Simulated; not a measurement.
Ga4Al4 at 6 levels of theory: results, times and hardware

Ga4Al4 has 8 atoms, and is taken here as neutral and with spin multiplicity 1. A run at the RPA@PBE/def2-SVP level (200 basis functions) finished in 11 s, on 4 threads of an Arm Neoverse V2, building on an earlier run.

Neighbour distances: Ga–Ga 2.51 to 2.95 Å, Ga–Al 2.50 to 2.91 Å, Al–Al 2.53 to 2.78 Å. Single points, computed with an electronic-structure code. Settings: no search from other starts; started from an earlier run. Each run used 4 threads of an Arm Neoverse V2.

Method     Basis                      Energy (hartree)  Correlation energy (hartree)  HOMO–LUMO gap (eV)  Wall time  Notes
PBE-D4     def2-SVP (200 functions)   −8666.29932       –                             0.96                4.1 s
r²SCAN-D4  def2-TZVP (340 functions)  −8669.13630       –                             1.09                21 s
PBE0-D4    def2-SVP (200 functions)   −8666.51000       –                             2.12                8.5 s
PBE-QIDH   def2-TZVP (340 functions)  −8666.10249       –                             –                   32 s       56 frozen orbitals
MP2        def2-SVP (200 functions)   −8660.51164       −1.19915                      –                   13 s       56 frozen orbitals
RPA@PBE    def2-SVP (200 functions)   −8660.86016       −1.64924                      –                   11 s       56 frozen orbitals

No ratio to PBE-D4/def2-SVP is drawn for the higher levels, because of different settings or a start from an earlier run.

The RPA@PBE/def2-SVP run was launched with:
    dft run in.yaml --threads 4 --pin off --events-out ev --progress --plain --max-ram 4787MiB

Each time is the wall time of a single run on a host shared with other jobs, which makes it rough. The times of the program are those of a development build of December 2026. The results hold for the settings shown, and need not be converged.
